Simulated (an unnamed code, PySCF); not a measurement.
# How long does CCSD(T) take for CH2N?

CH2N (SMILES [CH-]=N) has 4 atoms, and is taken here with a charge of −1 and with spin multiplicity 1. A run at the CCSD(T)/def2-TZVPPD level (108 basis functions) needed 2.4 s in the unnamed code, on 2 threads of an Arm Neoverse V2.

Neighbour distances: C–N 1.30 Å, N–H 1.04 Å, C–H 1.16 Å. Single points, run with PySCF 2.14.0 (with in-house routines).

| Method | Basis | Energy (hartree) | Correlation energy (hartree) | HOMO–LUMO gap (eV) | Notes |
| --- | --- | --- | --- | --- | --- |
| PBE-D3(BJ) | ma-def2-TZVP (82 functions) | −93.89623 | – | 1.16 | density fitting |
| r²SCAN-D3(BJ) | ma-def2-TZVP (82 functions) | −93.95029 | – | 1.86 | density fitting |
| HF | jun-cc-pV(T+d)Z (106 functions) | −93.40176 | – | 7.05 | density fitting |
| B3LYP-D3(BJ) | ma-def2-TZVP (82 functions) | −94.01851 | – | 2.35 | density fitting |
| HSE06 | ma-def2-TZVP (82 functions) | −93.90045 | – | 2.00 | density fitting |
| PBE0-D3(BJ) | jun-cc-pV(T+d)Z (106 functions) | −93.89205 | – | 3.02 | density fitting |
| MP2 | jun-cc-pV(T+d)Z (106 functions) | −93.78524 | −0.38344 | – | 2 frozen orbitals |
| CCSD(T) | jun-cc-pV(T+d)Z (106 functions) | −93.81798 | −0.41619 | – | 2 frozen orbitals |

No ratio to PBE-D3(BJ)/ma-def2-TZVP is drawn for the higher levels, because of different hardware or settings or a very short run. The highest filled level lies above zero in at least one run, where the extra charge is then held only by the finite basis. MP2/jun-cc-pV(T+d)Z gives 92 % of the correlation energy of CCSD(T)/jun-cc-pV(T+d)Z.

Another geometry was used too. Neighbour distances: C–N 1.30 Å, N–H 1.03 Å, C–H 1.14 Å. Single points, computed with the unnamed code. Settings: def2-TZVPPD (108 functions). Each one ran with 2 threads of an Arm Neoverse V2.

| Method | Energy (hartree) | Correlation energy (hartree) | Wall time | Notes |
| --- | --- | --- | --- | --- |
| PBE-D4 | −93.90086 | – | 0.45 s |  |
| r²SCAN-D4 | −93.95587 | – | 1.1 s |  |
| ωB97M-V | −93.97899 | – | 1.9 s |  |
| CCSD(T) | −93.82401 | −0.41276 | 2.4 s | 2 frozen orbitals |

At the same numerical settings on the same kind of machine, ωB97M-V took about 1.8 times as long as r²SCAN-D4, and CCSD(T) about 2.2 times.

The CCSD(T)/def2-TZVPPD run was launched with `dft run in.yaml --threads 2 --pin off --events-out ev --progress --plain --max-ram 4352MiB`.

Times are wall-clock times, each measured once on a shared host, where other jobs can slow it. The times of the unnamed code are those of a development build of December 2026. Unless noted, its times include a search for a lower state from other starts. The results hold for the settings shown, and need not be converged.
